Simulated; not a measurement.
# C2H10N4W at 8 levels of theory: results, times and hardware

C2H10N4W has 17 atoms, and is taken here with a charge of +1 and with spin multiplicity 2. A run at the CCSD(T)/def2-TZVPP level (382 basis functions) finished in 5.8 min, on one NVIDIA H100 GPU and 2 threads of an AMD EPYC 7R13 (Zen 3). Every run below took under ten minutes.

Neighbour distances: W–N 1.76 to 1.97 Å, C–N 1.42 Å, N–H 1.01 Å, C–H 1.10 Å. Single points, computed with an electronic-structure code. Settings: unrestricted; core potential. Hardware for each run: one NVIDIA H100 GPU and 2 threads of an AMD EPYC 7R13 (Zen 3).

| Method | Basis | Energy (hartree) | Correlation energy (hartree) | Wall time | Notes |
| --- | --- | --- | --- | --- | --- |
| PBE-D4 | def2-TZVPP (382 functions) | −368.00163 | – | 8.0 s |  |
| r²SCAN-D4 | def2-TZVPP (382 functions) | −368.17865 | – | 13 s |  |
| B3LYP-D4 | def2-TZVPP (382 functions) | −368.34934 | – | 8.5 s |  |
| PBE0-D4 | def2-TZVPP (382 functions) | −367.93808 | – | 7.0 s |  |
| ωB97M-V | def2-TZVPP (382 functions) | −368.04723 | – | 17 s |  |
| B2PLYP | def2-TZVPP (382 functions) | −367.92964 | – | 12 s | 6 frozen orbitals |
| MP2 | def2-QZVPP (723 functions) | −367.45469 | −1.75305 | 19 s | 6 frozen orbitals |
| CCSD(T) | def2-TZVPP (382 functions) | −367.43388 | −1.74727 | 5.8 min | 6 frozen orbitals |

No ratio to PBE-D4/def2-TZVPP is drawn for the higher levels, because of different settings or searches for a lower state. ⟨S²⟩ of the unrestricted determinant reaches 1.24, against 0.75 for a pure spin state. The T1 diagnostic reaches 0.049, so coupled cluster is less dependable here than usual.

The CCSD(T)/def2-TZVPP run was launched with `dft run in.yaml --threads 2 --pin off --events-out ev --progress --plain --max-ram 32768MiB --backend cuda --devices 0, --max-vram 18GiB`.

Each time is the wall time of a single run on a host shared with other jobs, which makes it rough. Other jobs may have used the GPU too. The program was a development build of December 2026, and later builds may differ in speed. Unless noted, its times include a search for a lower state from other starts. The results hold for the settings shown, and need not be converged.
